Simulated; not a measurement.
# How long does PBE0 take for C4H5?

C4H5 has 9 atoms, and is taken here as neutral and with spin multiplicity 2. A run at the PBE0-D4/def2-TZVP level (154 basis functions) needed 2.3 s, on 4 threads of an Arm Neoverse V2, building on an earlier run. Every run below took under ten seconds.

Neighbour distances: C–C 1.37 to 1.46 Å, C–H 1.10 to 1.11 Å. Single points, run with an electronic-structure code. Settings: def2-TZVP (154 functions); unrestricted; no search from other starts; started from an earlier run. Each run used 4 threads of an Arm Neoverse V2.

| Method | Energy (hartree) | Wall time |
| --- | --- | --- |
| PBE-D4 | −155.10580 | 1.9 s |
| r²SCAN-D4 | −155.21606 | 3.1 s |
| PBE0-D4 | −155.12269 | 2.3 s |

No ratio to PBE-D4 is drawn for r²SCAN-D4 or PBE0-D4, because of a start from an earlier run.

The PBE0-D4 run was launched with `dft run in.yaml --threads 4 --pin off --events-out ev --progress --plain --max-ram 3916MiB`.

Each time is the wall time of a single run on a shared host, where other jobs can slow it. The times of the program are those of a development build of December 2026. The results hold for the settings shown, and need not be converged.
